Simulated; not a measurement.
# How long does r²SCAN take for GaAlSi2H3Cl?

GaAlSi2H3Cl has 8 atoms, and is taken here as neutral and with spin multiplicity 1. A run at the r²SCAN-D4/def2-SVP level (119 basis functions) needed 2.7 s, on 2 threads of an Intel Xeon Platinum 8259CL (Cascade Lake).

Neighbour distances include: Ga–Cl 2.46 Å, Al–Cl 2.19 Å, Si–Si 2.42 Å, Al–Si 2.45 to 2.47 Å. Single points, computed with an electronic-structure code. Hardware for each run: 2 threads of an Intel Xeon Platinum 8259CL (Cascade Lake).
- r²SCAN-D4 (def2-SVP, 119 functions; no search from other starts): 2.7 s; energy −3207.51068 hartree, HOMO–LUMO gap 0.87 eV
- HF (STO-3G, 57 functions): 2.7 s; energy −3167.30097 hartree

No ratio is drawn from the two times, since the runs differ in settings.

The r²SCAN-D4/def2-SVP run was launched with `dft run input.yaml --threads 2 --pin off --max-ram 4350MiB --events-out events.jsonl --progress --plain --runs-dir runs`.

Each time is the wall time of a single run on a host shared with other jobs, which makes it rough. The times of the program are those of a development build of December 2026. Unless noted, its times include a search for a lower state from other starts. Results belong to these settings; their convergence is not shown here.
